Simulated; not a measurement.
# Timings for CH4ClFMoO3: HF and r²SCAN

CH4ClFMoO3 has 11 atoms, and is taken here as neutral and with spin multiplicity 1. A run at the r²SCAN-D4/def2-SVP level (139 basis functions) needed 4.5 s, on 2 threads of an Arm Neoverse V1. Every run below took under ten seconds.

Neighbour distances include: Mo–Cl 2.32 Å, Mo–F 1.86 Å, Mo–O 1.64 to 1.80 Å, C–O 1.22 Å. No bond of normal length joins CH2ClFMoO3, H and H, which come within 0.82 Å. Single points, computed with an electronic-structure code. Each run used 2 threads of an Arm Neoverse V1.
- r²SCAN-D4 (def2-SVP, 139 functions; no search from other starts; core potential): 4.5 s; energy −893.88008 hartree, HOMO–LUMO gap 1.84 eV
- HF (STO-3G, 65 functions): 0.97 s; energy −4749.84183 hartree

No ratio is drawn from the two times, since the runs differ in settings.

The r²SCAN-D4/def2-SVP run was launched with `dft run input.yaml --threads 2 --pin off --max-ram 6090MiB --events-out events.jsonl --progress --plain --runs-dir runs`.

Each time is the wall time of a single run on a host shared with other jobs, which makes it rough. The times of the program are those of a development build of December 2026. Unless noted, its times include a search for a lower state from other starts. Results belong to these settings; their convergence is not shown here.
